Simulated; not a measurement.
# Na2TiO3: results and run times by method

The system is a crystal of composition Na2TiO3. A run at the r²SCAN level (12 atoms, 6×6×4 k mesh) needed 73 s, on 1 thread of an Intel Xeon at 2.5 GHz (Skylake/Cascade Lake). Every run below took under five minutes.

Cell: 12 atoms, space group C2/m, edges of 5.363, 5.363 and 5.750 Å, angles of 99.3°, 99.3° and 120°, 11.30 Å³ per atom. Single points with forces and stress, run with an electronic-structure code. Settings: no spin polarisation. Hardware for each run: 1 thread of an Intel Xeon at 2.5 GHz (Skylake/Cascade Lake).

| Method | Basis | k mesh | Gap (eV) | Pressure (GPa) | Largest force (eV/Å) | Wall time |
| --- | --- | --- | --- | --- | --- | --- |
| PBE | PAW, 420 eV | 4×4×4 | 3.24 | 0.0 | 0.001 | 18 s |
| r²SCAN | PAW, 500 eV | 6×6×4 | 3.64 | −4.2 | 0.162 | 73 s |

No ratio is drawn from the two times, since the runs differ in settings.

The r²SCAN run was launched with `dft run input.yaml --threads 1 --pin off --max-ram 2560MiB --backend cpu --events-out ev --progress --plain --runs-dir out`.

Each time is the wall time of a single run on a shared host, where other jobs can slow it. The times of the program are those of a development build of December 2026. Gaps are read on the k mesh, which can miss the band edges. The results hold for the settings shown, and need not be converged.
